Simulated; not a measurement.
# How long does CCSD(T) take for C4H3BrN2S?

C4H3BrN2S (SMILES Sc1cncnc1Br) has 11 atoms, and is taken here as neutral and with spin multiplicity 1. A run at the CCSD(T)/def2-SVP level (149 basis functions) took 59 s, on 4 threads of an Arm Neoverse V1. Every run below took under five minutes.

Neighbour distances include: C–Br 1.92 Å, C–S 1.76 Å, C–N 1.31 to 1.33 Å, C–C 1.41 Å. Single points, run with an electronic-structure code. Each one ran with 4 threads of an Arm Neoverse V1.

| Method | Basis | Energy (hartree) | Correlation energy (hartree) | Wall time | Notes |
| --- | --- | --- | --- | --- | --- |
| MP2 | def2-TZVPP (318 functions) | −3233.61545 | −1.46667 | 14 s | 20 frozen orbitals |
| CCSD(T) | def2-SVP (149 functions) | −3232.67367 | −1.27578 | 59 s | 20 frozen orbitals |

No ratio is drawn from the two times, since the runs differ in settings.

Another geometry was used too. Neighbour distances include: C–Br 1.91 Å, C–S 1.75 Å, C–N 1.31 to 1.32 Å, C–C 1.40 Å. Single point, run with an electronic-structure code. Settings: def2-SVP (149 functions); no search from other starts. r²SCAN-D4 took 2.4 s on 4 threads of an Arm Neoverse V1. Result: energy −3235.26439 hartree.

The CCSD(T)/def2-SVP run was launched with `dft run input.yaml --threads 4 --pin off --max-ram 7830MiB --events-out events.jsonl --progress --plain --runs-dir runs`.

Times are wall-clock times, each measured once on a host shared with other jobs, which makes it rough. The program was a development build of December 2026, and later builds may differ in speed. Unless noted, its times include a search for a lower state from other starts. The results hold for the settings shown, and need not be converged.
